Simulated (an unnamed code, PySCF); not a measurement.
# The cost of calculations on C4H2F2O

C4H2F2O (SMILES Fc1ccc(F)o1) has 9 atoms, and is taken here as neutral and with spin multiplicity 1. A run at the CCSD(T)/def2-SVP level (108 basis functions) finished in 14 s in the unnamed code, on 2 threads of an Intel Xeon at 2.5 GHz (Skylake/Cascade Lake).

Neighbour distances: C–F 1.31 Å, C–O 1.35 Å, C–C 1.36 to 1.45 Å, C–H 1.09 Å. Single points, computed with the unnamed code. Hardware for each run: 2 threads of an Intel Xeon at 2.5 GHz (Skylake/Cascade Lake).

| Method | Basis | Energy (hartree) | Correlation energy (hartree) | HOMO–LUMO gap (eV) | Dipole (D) | Wall time | Notes |
| --- | --- | --- | --- | --- | --- | --- | --- |
| PBE0 | def2-SVPD (165 functions) | −427.75038 | – | 6.91 | 1.86 | 9.9 s | also forces |
| MP2 | def2-TZVPP (245 functions) | −427.83646 | −1.34028 | – | – | 21 s | 7 frozen orbitals |
| CCSD(T) | def2-SVP (108 functions) | −427.09835 | −1.11424 | – | – | 14 s | 7 frozen orbitals |

No ratio to PBE0/def2-SVPD is drawn for MP2/def2-TZVPP or CCSD(T)/def2-SVP, since the runs differ in settings.

Another geometry was used too. Neighbour distances: C–F 1.32 Å, C–O 1.34 Å, C–C 1.35 to 1.43 Å, C–H 1.07 Å. NMR calculations, computed with PySCF 2.14.0 (with in-house routines). Settings: density fitting. Each one ran with 1 thread of an Arm Neoverse V1.

| Method | Basis | Mean C shielding (ppm) | Mean H shielding (ppm) | HOMO–LUMO gap (eV) | Notes |
| --- | --- | --- | --- | --- | --- |
| PW91 | 6-31G (67 functions) | 81.6 | 27.53 | 4.88 | continuum solvent, cyclohexane |
| CAM-B3LYP | 6-31++G** (138 functions) | 80.7 | 26.34 | 8.44 |  |

Neighbour distances: C–F 1.32 Å, C–O 1.34 Å, C–C 1.35 to 1.43 Å, C–H 1.07 Å. Single point, run with the unnamed code. Settings: def2-SVP (108 functions); no search from other starts. r²SCAN-D4 took 4.2 s on 2 threads of an Intel Xeon at 2.5 GHz (Skylake/Cascade Lake). Result: energy −427.95913 hartree, HOMO–LUMO gap 5.23 eV.

The CCSD(T)/def2-SVP run was launched with `dft run input.yaml --threads 2 --pin off --max-ram 5220MiB --events-out events.jsonl --progress --plain --runs-dir runs`.

Times are wall-clock times, each measured once on a shared host, where other jobs can slow it. The unnamed code was a development build of December 2026, and later builds may differ in speed. Unless noted, its times include a search for a lower state from other starts. Results belong to these settings; their convergence is not shown here.
